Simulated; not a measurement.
Timings for V4P2Te: PBE and r²SCAN

The system is a crystal of composition V4P2Te. A run at the r²SCAN level (7 atoms, 12×12×4 k mesh) finished in 6.3 min, on 1 thread of an AMD EPYC 9R45 (Zen 5). Every run below took under ten minutes.

Cell: 7 atoms, space group P-3m1, edges of 3.190, 3.190 and 12.101 Å, angles of 90°, 90° and 120°, 15.24 Å³ per atom. Single points with forces, stress and populations, computed with an electronic-structure code. Settings: spin-polarised. Hardware for each run: 1 thread of an AMD EPYC 9R45 (Zen 5).

Method  Basis        k mesh   Gap (eV)  Pressure (GPa)  Largest force (eV/Å)  Net moment (μB)  Wall time
PBE     PAW, 420 eV  6×6×2    none      −0.2            0.033                 0.68             9.1 s
r²SCAN  PAW, 500 eV  12×12×4  none      −1.2            0.158                 2.10             6.3 min

No ratio is drawn from the two times, since the runs differ in settings.

The r²SCAN run was launched with:
    dft run input.yaml --threads 1 --pin off --max-ram 2560MiB --backend cpu --events-out ev --progress --plain --runs-dir out

Each time is the wall time of a single run on a shared host, where other jobs can slow it. The times of the program are those of a development build of December 2026. With spin, its times can include a search for a lower state. Some runs may not have reached the lowest state. Results belong to these settings; their convergence is not shown here.
